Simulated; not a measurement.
# Timings for MnPt: PBE and r²SCAN

The system is a crystal of composition MnPt. A run at the r²SCAN level (2 atoms, 18×18×18 k mesh) finished in 23 s, on 1 thread of an AMD EPYC 9R45 (Zen 5).

Cell: 2 atoms, space group R-3m, edges of 4.589 Å, angles of 36.3°, 15.17 Å³ per atom. Single points with forces and stress, run with an electronic-structure code. Settings: an 18×18×18 k mesh; no spin polarisation. Each run used 1 thread of an AMD EPYC 9R45 (Zen 5).
- PBE (plane waves to 420 eV with PAW): 5.9 s; no gap, pressure −23.3 GPa
- r²SCAN (plane waves to 500 eV with PAW; also fields on a grid): 23 s; no gap, pressure −28.9 GPa

No cost ratio is given, since the runs differ in settings.

The r²SCAN run was launched with `dft run input.yaml --threads 1 --pin off --max-ram 2560MiB --backend cpu --events-out ev --progress --plain --runs-dir out`.

Each time is the wall time of a single run on a host shared with other jobs, which makes it rough. The times of the program are those of a development build of December 2026. Results belong to these settings; their convergence is not shown here.
